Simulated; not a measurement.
# B3SiH7S at 2 levels of theory: results, times and hardware

B3SiH7S (SMILES BBBS[SiH3]) has 12 atoms, and is taken here as neutral and with spin multiplicity 1. A run at the r²SCAN-D4/def2-SVP level (113 basis functions) took 0.76 s, on 2 threads of an AMD EPYC 9R45 (Zen 5). Every run below took under ten seconds.

Neighbour distances include: Si–S 2.15 Å, B–S 1.78 Å, B–B 1.61 to 1.63 Å, Si–H 1.46 Å. Single points, computed with an electronic-structure code. Each one ran with 2 threads of an AMD EPYC 9R45 (Zen 5).

| Method | Basis | Energy (hartree) | Wall time | Notes |
| --- | --- | --- | --- | --- |
| r²SCAN-D4 | def2-SVP (113 functions) | −766.02403 | 0.76 s | no search from other starts |
| HF | STO-3G (40 functions) | −755.97575 | 0.12 s |  |

No cost ratio is given, since the runs differ in settings.

The r²SCAN-D4/def2-SVP run was launched with `dft run input.yaml --threads 2 --pin off --max-ram 4350MiB --events-out events.jsonl --progress --plain --runs-dir runs`.

Each time is the wall time of a single run on a shared host, where other jobs can slow it. The program was a development build of December 2026, and later builds may differ in speed. Unless noted, its times include a search for a lower state from other starts. The results hold for the settings shown, and need not be converged.
